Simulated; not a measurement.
# Timings for Mg13Zn3O16: r²SCAN and HSE06

The system is a periodic cell of composition Mg13Zn3O16. A run at the HSE06 level (192 atoms, 1×1×1 k mesh) took 3.3 min, on one NVIDIA GB300 GPU and 8 threads of an Arm Neoverse V2.

Cell: 192 atoms, space group P1, edges of 13.119, 17.059 and 10.172 Å, angles of 90°, 11.86 Å³ per atom. Single points with forces, populations and analysis of states, computed with an electronic-structure code. Settings: a 1×1×1 k mesh; no spin polarisation. Each one ran with one NVIDIA GB300 GPU and 8 threads of an Arm Neoverse V2.

| Method | Basis | Gap (eV) | Largest force (eV/Å) | Wall time |
| --- | --- | --- | --- | --- |
| r²SCAN | PAW, 500 eV | 3.36 | 0.101 | 12 s |
| HSE06 | PAW, 420 eV | 4.46 | 0.157 | 3.3 min |

No cost ratio is given, since the runs differ in settings.

The HSE06 run was launched with `dft run in.yaml --threads 8 --pin off --max-ram 118750MiB --runs-dir r --events-out ev --progress --plain --backend cuda --devices 0,`.

Each time is the wall time of a single run on a shared host, where other jobs can slow it. Other jobs may have used the GPU too. The times of the program are those of a development build of December 2026. Gaps are read on the k mesh, which can miss the band edges. The results hold for the settings shown, and need not be converged.
